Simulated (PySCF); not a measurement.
# Timings for Si2H3SF3: KT2 and PBE0

Si2H3SF3 has 9 atoms, and is taken here as neutral and with spin multiplicity 1. An NMR calculation at the PBE0/pcSseg-1 level (138 basis functions) finished in 27 s in PySCF, on 1 thread of an Arm Neoverse N1.

Neighbour distances: Si–S 2.09 to 2.18 Å, Si–F 1.60 to 1.61 Å, Si–H 1.49 Å. NMR calculations, run with PySCF 2.14.0 (with in-house routines). Settings: pcSseg-1 (138 functions); density fitting. Hardware for each run: 1 thread of an Arm Neoverse N1.
- KT2: 23 s; mean H shielding 26.46 ppm, HOMO–LUMO gap 5.60 eV
- PBE0 (also field gradients and fields on a grid): 27 s; mean H shielding 26.60 ppm, HOMO–LUMO gap 7.79 eV

No cost ratio is given, since the runs differ in settings.

Times are wall-clock times, each measured once on a host shared with other jobs, which makes it rough. Results belong to these settings; their convergence is not shown here.
